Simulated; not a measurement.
# The cost of calculations on Ca3CdO4

The system is a crystal of composition Ca3CdO4. A run at the HSE06 level (8 atoms, 4×4×4 k mesh) took 71 s, on 4 threads of an Arm Neoverse V2. Every run below took under five minutes.

Cell: 8 atoms, space group Cmmm, edges of 5.832, 5.832 and 3.382 Å, angles of 90°, 90° and 109.7°, 13.54 Å³ per atom. Single points with forces, stress and bands on a path, run with an electronic-structure code. Settings: no spin polarisation. Each one ran with 4 threads of an Arm Neoverse V2.

| Method | Basis | k mesh | Gap (eV) | Pressure (GPa) | Largest force (eV/Å) | Wall time |
| --- | --- | --- | --- | --- | --- | --- |
| PBE | PAW, 420 eV | 6×6×8 | 2.72 | 3.2 | 0.129 | 6.9 s |
| r²SCAN | PAW, 500 eV | 6×6×8 | 3.30 | 0.0 | 0.001 | 12 s |
| HSE06 | PAW, 420 eV | 4×4×4 | 4.19 | 0.1 | 0.048 | 71 s |
| PBE0 | PAW, 420 eV | 4×4×4 | 4.91 | 0.1 | 0.049 | 69 s |

No ratio to PBE is drawn for r²SCAN, HSE06 or PBE0, since the runs differ in settings.

Starting cell: 8 atoms, space group Cmmm, edges of 5.886, 5.886 and 3.414 Å, angles of 90°, 90° and 109.7°, 13.91 Å³ per atom. Relaxation of cell and atoms, computed with an electronic-structure code. Further output: fields on a grid. Settings: plane waves to 500 eV with PAW; a 4×4×6 k mesh; no spin polarisation. r²SCAN took 26 s on 4 threads of an Arm Neoverse V2. Result: relaxed volume 13.54 Å³/atom, gap 3.30 eV.

The HSE06 run was launched with `dft run input.yaml --threads 4 --pin off --max-ram 5529MiB --backend cpu --events-out ev --progress --plain --runs-dir out`.

Times are wall-clock times, each measured once on a shared host, where other jobs can slow it. The program was a development build of December 2026, and later builds may differ in speed. Gaps are read on the k mesh, which can miss the band edges. The results hold for the settings shown, and need not be converged.
